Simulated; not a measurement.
Timings for Mg3Cl4: PBE, CCSD(T) and more

Mg3Cl4 has 7 atoms, and is taken here with a charge of +1 and with spin multiplicity 2. A run at the CCSD(T)/def2-SVP level (126 basis functions) took 1.8 min, on 4 threads of an Arm Neoverse V1, building on an earlier run. Every run below took under five minutes.

Neighbour distances: Mg–Cl 2.30 to 2.95 Å, Mg–Mg 2.87 to 3.29 Å. Single points, run with an electronic-structure code. Settings: unrestricted; no search from other starts; started from an earlier run. Each run used 4 threads of an Arm Neoverse V1.

Method      Basis                      Energy (hartree)  Correlation energy (hartree)  Wall time  Notes
PBE-D4      def2-TZVP (244 functions)  −2440.09708       –                             9.0 s      also forces
r²SCAN-D4   def2-TZVP (244 functions)  −2441.03132       –                             21 s
B3LYP-D4    def2-TZVP (244 functions)  −2441.34360       –                             27 s
PBE0-D4     def2-TZVP (244 functions)  −2440.30520       –                             23 s
r²SCANh-D4  def2-TZVP (244 functions)  −2441.02005       –                             39 s
MP2         def2-TZVP (244 functions)  −2438.35590       −1.31050                      11 s       23 frozen orbitals
CCSD(T)     def2-SVP (126 functions)   −2436.90531       −0.68521                      1.8 min    23 frozen orbitals

No ratio to PBE-D4/def2-TZVP is drawn for the higher levels, since the runs differ in settings.

The CCSD(T)/def2-SVP run was launched with:
    dft run in.yaml --threads 4 --pin off --events-out ev --progress --plain --max-ram 4787MiB

Times are wall-clock times, each measured once on a shared host, where other jobs can slow it. The times of the program are those of a development build of December 2026. The results hold for the settings shown, and need not be converged.
